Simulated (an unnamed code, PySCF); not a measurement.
# What r²SCAN cost for C4H11BO2

C4H11BO2 (SMILES COBOC(C)C) has 18 atoms, and is taken here as neutral and with spin multiplicity 1.

Neighbour distances include: C–O 1.40 to 1.41 Å, B–O 1.34 to 1.35 Å, C–C 1.53 Å, C–H 1.09 to 1.10 Å. Single points, run with the unnamed code. Each one ran with 4 threads of an Arm Neoverse V1.

| Method | Basis | Energy (hartree) | Wall time | Notes |
| --- | --- | --- | --- | --- |
| r²SCAN-D4 | def2-SVP (153 functions) | −333.98772 | 1.9 s | no search from other starts |
| HF | STO-3G (46 functions) | −328.21142 | 0.18 s |  |

No cost ratio is given, since the runs differ in settings.

Another geometry was used too. Neighbour distances include: C–O 1.40 to 1.42 Å, B–O 1.35 to 1.36 Å, C–C 1.52 Å, C–H 1.10 Å. NMR calculation, run with PySCF 2.14.0 (with in-house routines). Settings: pcSseg-1 (174 functions); density fitting; WP04. Result: mean C shielding 127.5 ppm, mean H shielding 29.20 ppm, HOMO–LUMO gap 8.56 eV.

The r²SCAN-D4/def2-SVP run was launched with `dft run input.yaml --threads 4 --pin off --max-ram 7830MiB --events-out events.jsonl --progress --plain --runs-dir runs`.

Times are wall-clock times, each measured once on a host shared with other jobs, which makes it rough. The unnamed code was a development build of December 2026, and later builds may differ in speed. Unless noted, its times include a search for a lower state from other starts. Results belong to these settings; their convergence is not shown here.
